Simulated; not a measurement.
# Timings for WOs3: PBE and r²SCAN

The system is a crystal of composition WOs3. A relaxation of cell and atoms at the r²SCAN level (4 atoms, 12×12×12 k mesh) took 93 s, on 1 thread of an Arm Neoverse V2. Every run below took under five minutes.

Starting cell: 4 atoms, space group Pm-3m, edges of 3.862 Å, angles of 90°, 14.40 Å³ per atom. Relaxations of cell and atoms, computed with an electronic-structure code. Settings: no spin polarisation. Each run used 1 thread of an Arm Neoverse V2.

| Method | Basis | k mesh | Relaxed volume (Å³/atom) | Gap (eV) | Wall time |
| --- | --- | --- | --- | --- | --- |
| PBE | PAW, 420 eV | 4×4×4 | 14.74 | none | 6.5 s |
| r²SCAN | PAW, 500 eV | 12×12×12 | 14.48 | none | 93 s |

No ratio is drawn from the two times, since the runs differ in settings.

The r²SCAN run was launched with `dft run input.yaml --threads 1 --pin off --max-ram 3072MiB --backend cpu --events-out ev --progress --plain --runs-dir out`.

Each time is the wall time of a single run on a shared host, where other jobs can slow it. The times of the program are those of a development build of December 2026. Results belong to these settings; their convergence is not shown here.
